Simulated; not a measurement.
# The cost of calculations on Cu2Te2

The system is a slab of composition Cu2Te2. A relaxation of the atoms and part of the cell at the r²SCAN level (4 atoms, 14×10×1 k mesh) finished in 15 min, on 2 threads of an Arm Neoverse V1.

Starting cell: 4 atoms, edges of 3.184, 3.923 and 33.795 Å, angles of 90°. Relaxations of the atoms and part of the cell, computed with an electronic-structure code. Further output: fields on a grid. Settings: a 14×10×1 k mesh; no spin polarisation. Each one ran with 2 threads of an Arm Neoverse V1.

| Method | Basis | Gap (eV) | Wall time |
| --- | --- | --- | --- |
| LDA | PAW, 420 eV | none | 5.2 min |
| PBE | PAW, 420 eV | none | 6.0 min |
| r²SCAN | PAW, 500 eV | none | 15 min |

No ratio to PBE is drawn for r²SCAN, since the runs differ in settings.

The r²SCAN run was launched with `dft run input.yaml --threads 2 --pin off --max-ram 5120MiB --backend cpu --events-out ev --progress --plain --runs-dir out`.

Times are wall-clock times, each measured once on a host shared with other jobs, which makes it rough. The program was a development build of December 2026, and later builds may differ in speed. Results belong to these settings; their convergence is not shown here.
